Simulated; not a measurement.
GeNH3OF: results and run times by method

GeNH3OF (SMILES [OH2+][NH+]=[Ge-][F]) has 7 atoms, and is taken here with a charge of +1 and with spin multiplicity 1. A run at the r²SCAN-D4/def2-SVP level (89 basis functions) needed 1.4 s, on 2 threads of an Intel Xeon Platinum 8259CL (Cascade Lake). Every run below took under ten seconds.

Neighbour distances include: Ge–F 1.85 Å, Ge–N 1.92 Å, N–O 1.46 Å, O–H 0.99 to 1.01 Å. Single points, run with an electronic-structure code. Each run used 2 threads of an Intel Xeon Platinum 8259CL (Cascade Lake).

Method     Basis                    Energy (hartree)  HOMO–LUMO gap (eV)  Wall time  Notes
r²SCAN-D4  def2-SVP (89 functions)  −2307.75603       4.72                1.4 s      no search from other starts
HF         STO-3G (36 functions)    −2278.87983       –                   0.26 s

No cost ratio is given, since the runs differ in settings.

The r²SCAN-D4/def2-SVP run was launched with:
    dft run input.yaml --threads 2 --pin off --max-ram 4350MiB --events-out events.jsonl --progress --plain --runs-dir runs

Times are wall-clock times, each measured once on a shared host, where other jobs can slow it. The times of the program are those of a development build of December 2026. Unless noted, its times include a search for a lower state from other starts. The results hold for the settings shown, and need not be converged.
